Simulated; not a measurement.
# Mg4H3: results and run times by method

Mg4H3 has 7 atoms, and is taken here with a charge of −1 and with spin multiplicity 1. A run at the PBE0-D4/def2-TZVPD level (167 basis functions) took 2.7 s, on 4 threads of an Arm Neoverse V2, building on an earlier run. Every run below took under ten seconds.

Neighbour distances: Mg–Mg 3.10 to 3.13 Å, Mg–H 1.71 to 1.86 Å. Single points, run with an electronic-structure code. Settings: def2-TZVPD (167 functions); no search from other starts; started from an earlier run. Hardware for each run: 4 threads of an Arm Neoverse V2.
- PBE-D4: 1.8 s; energy −801.62366 hartree, HOMO–LUMO gap 0.74 eV
- r²SCAN-D4: 4.2 s; energy −802.00049 hartree, HOMO–LUMO gap 0.88 eV
- PBE0-D4: 2.7 s; energy −801.69602 hartree, HOMO–LUMO gap 1.80 eV

No ratio to PBE-D4 is drawn for r²SCAN-D4 or PBE0-D4, because of a start from an earlier run. The highest filled level lies above zero in at least one run, where the extra charge is then held only by the finite basis.

The PBE0-D4 run was launched with `dft run in.yaml --threads 4 --pin off --events-out ev --progress --plain --max-ram 3916MiB`.

Each time is the wall time of a single run on a host shared with other jobs, which makes it rough. The times of the program are those of a development build of December 2026. The results hold for the settings shown, and need not be converged.
